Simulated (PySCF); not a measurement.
# Timings for C6H11F3SeSi: B97-2 and PBE0

C6H11F3SeSi (SMILES C[SiH]([SeH])C1CCC1C(F)(F)F) has 22 atoms, and is taken here as neutral and with spin multiplicity 1. An NMR calculation at the PBE0/pcSseg-1 level (273 basis functions) needed 44 s in PySCF, on 2 threads of an AMD EPYC 7B13 (Zen 3). Every run below took under a minute.

Neighbour distances include: Si–Se 2.30 Å, Si–C 1.88 to 1.90 Å, C–F 1.34 Å, C–C 1.50 to 1.55 Å. NMR calculations, computed with PySCF 2.14.0 (with in-house routines). Settings: pcSseg-1 (273 functions); density fitting. Each run used 2 threads of an AMD EPYC 7B13 (Zen 3).

| Method | Mean C shielding (ppm) | Mean H shielding (ppm) | HOMO–LUMO gap (eV) | Wall time | Notes |
| --- | --- | --- | --- | --- | --- |
| B97-2 | 144.0 | 29.66 | 6.87 | 39 s |  |
| PBE0 | 144.7 | 29.54 | 7.15 | 44 s | also field gradients |

No ratio is drawn from the two times, since the runs differ in settings.

Each time is the wall time of a single run on a host shared with other jobs, which makes it rough. Results belong to these settings; their convergence is not shown here.
